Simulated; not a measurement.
# How long does CCSD(T) take for C4H7GeN?

C4H7GeN (SMILES [GeH3][c]1ccc[nH]1) has 13 atoms, and is taken here as neutral and with spin multiplicity 1. A run at the CCSD(T)/def2-SVP level (137 basis functions) took 83 s, on 2 threads of an Intel Xeon at 2.5 GHz (Skylake/Cascade Lake). Every run below took under five minutes.

Neighbour distances include: Ge–C 1.93 Å, C–N 1.37 to 1.38 Å, C–C 1.38 to 1.42 Å, Ge–H 1.53 to 1.54 Å. Single points, computed with an electronic-structure code. Each run used 2 threads of an Intel Xeon at 2.5 GHz (Skylake/Cascade Lake).
- MP2 (def2-TZVPP, 301 functions; 14 frozen orbitals): 48 s; energy −2286.52446 hartree, correlation energy −1.10976 hartree
- CCSD(T) (def2-SVP, 137 functions; 14 frozen orbitals): 83 s; energy −2285.92356 hartree, correlation energy −1.00236 hartree

No ratio is drawn from the two times, since the runs differ in settings.

Another geometry was used too. Neighbour distances include: Ge–C 1.93 Å, C–N 1.35 to 1.37 Å, C–C 1.37 to 1.40 Å, Ge–H 1.49 to 1.50 Å. Single point, computed with an electronic-structure code. Settings: def2-SVP (137 functions); no search from other starts. r²SCAN-D4 took 8.4 s on 2 threads of an Intel Xeon at 2.5 GHz (Skylake/Cascade Lake). Result: energy −2287.82915 hartree, HOMO–LUMO gap 5.26 eV.

The CCSD(T)/def2-SVP run was launched with `dft run input.yaml --threads 2 --pin off --max-ram 5220MiB --events-out events.jsonl --progress --plain --runs-dir runs`.

Times are wall-clock times, each measured once on a shared host, where other jobs can slow it. The times of the program are those of a development build of December 2026. Unless noted, its times include a search for a lower state from other starts. The results hold for the settings shown, and need not be converged.
